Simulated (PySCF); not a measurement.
# How long does PBE0 take for C6H6ClN?

C6H6ClN (SMILES Nc1ccc(Cl)cc1) has 14 atoms, and is taken here as neutral and with spin multiplicity 1. An NMR calculation at the PBE0/pcSseg-2 level (379 basis functions) needed 50 s in PySCF, on 1 thread of an AMD EPYC 9R45 (Zen 5). Every run below took under five minutes.

Neighbour distances include: C–Cl 1.73 Å, C–N 1.38 Å, C–C 1.38 to 1.40 Å, N–H 1.01 Å. NMR calculations, computed with PySCF 2.14.0 (with in-house routines). Settings: pcSseg-2 (379 functions); density fitting. Each one ran with 1 thread of an AMD EPYC 9R45 (Zen 5).
- KT3: 62 s; mean C shielding 58.4 ppm, mean H shielding 26.03 ppm, HOMO–LUMO gap 3.77 eV
- B97-2: 42 s; mean C shielding 52.1 ppm, mean H shielding 25.87 ppm, HOMO–LUMO gap 5.31 eV
- PBE0 (also field gradients and fields on a grid): 50 s; mean C shielding 50.1 ppm, mean H shielding 25.71 ppm, HOMO–LUMO gap 5.56 eV
- ωB97X-D: 58 s; mean C shielding 48.4 ppm, mean H shielding 25.80 ppm, HOMO–LUMO gap 9.01 eV

At the same numerical settings on the same kind of machine, ωB97X-D took about as long as KT3. No ratio to KT3 is drawn for PBE0, since the runs differ in settings.

Each time is the wall time of a single run on a shared host, where other jobs can slow it. Results belong to these settings; their convergence is not shown here.
